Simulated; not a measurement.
# Timings for CrH2S2: PBE, CCSD(T) and more

CrH2S2 has 5 atoms, and is taken here as neutral and with spin multiplicity 5, which need not be its ground state. A run at the CCSD(T)/def2-TZVPP level (176 basis functions) took 7.2 min, on 4 threads of an Arm Neoverse V1, building on an earlier run. Every run below took under ten minutes.

Neighbour distances: Cr–S 2.25 Å, S–H 1.36 Å. Single points, computed with an electronic-structure code. Settings: unrestricted; no search from other starts. Each one ran with 4 threads of an Arm Neoverse V1.

| Method | Basis | Energy (hartree) | Correlation energy (hartree) | Wall time | Notes |
| --- | --- | --- | --- | --- | --- |
| PBE-D4 | def2-TZVP (131 functions) | −1841.57731 | – | 2.0 s | started from an earlier run |
| revPBE-D4 | def2-TZVP (131 functions) | −1841.91583 | – | 2.0 s | started from an earlier run |
| r²SCAN-D4 | def2-TZVP (131 functions) | −1842.07208 | – | 6.0 s | started from an earlier run; also forces |
| HF | 6-31G (57 functions) | −1839.42210 | – | 0.55 s |  |
| B3LYP-D4 | 6-31G (57 functions) | −1841.97418 | – | 1.7 s |  |
| PBE0-D4 | def2-TZVP (131 functions) | −1841.65546 | – | 4.1 s | started from an earlier run |
| r²SCAN0-D4 | def2-TZVP (131 functions) | −1842.03020 | – | 13 s | started from an earlier run |
| B2PLYP | def2-TZVP (131 functions) | −1841.67777 | – | 5.5 s | 15 frozen orbitals; started from an earlier run |
| MP2 | def2-TZVP (131 functions) | −1840.33655 | −0.68142 | 2.9 s | 15 frozen orbitals; started from an earlier run |
| RPA@PBE | def2-TZVP (131 functions) | −1840.72776 | −1.17875 | 2.6 s | 15 frozen orbitals; started from an earlier run |
| CCSD(T) | def2-TZVPP (176 functions) | −1840.51882 | −0.85926 | 7.2 min | 15 frozen orbitals; started from an earlier run |

No ratio to PBE-D4/def2-TZVP is drawn for the higher levels, because of different settings or a start from an earlier run. ⟨S²⟩ of the unrestricted determinant reaches 6.18, against 6.00 for a pure spin state.

The CCSD(T)/def2-TZVPP run was launched with `dft run in.yaml --threads 4 --pin off --events-out ev --progress --plain --max-ram 3916MiB`.

Times are wall-clock times, each measured once on a shared host, where other jobs can slow it. The program was a development build of December 2026, and later builds may differ in speed. The results hold for the settings shown, and need not be converged.
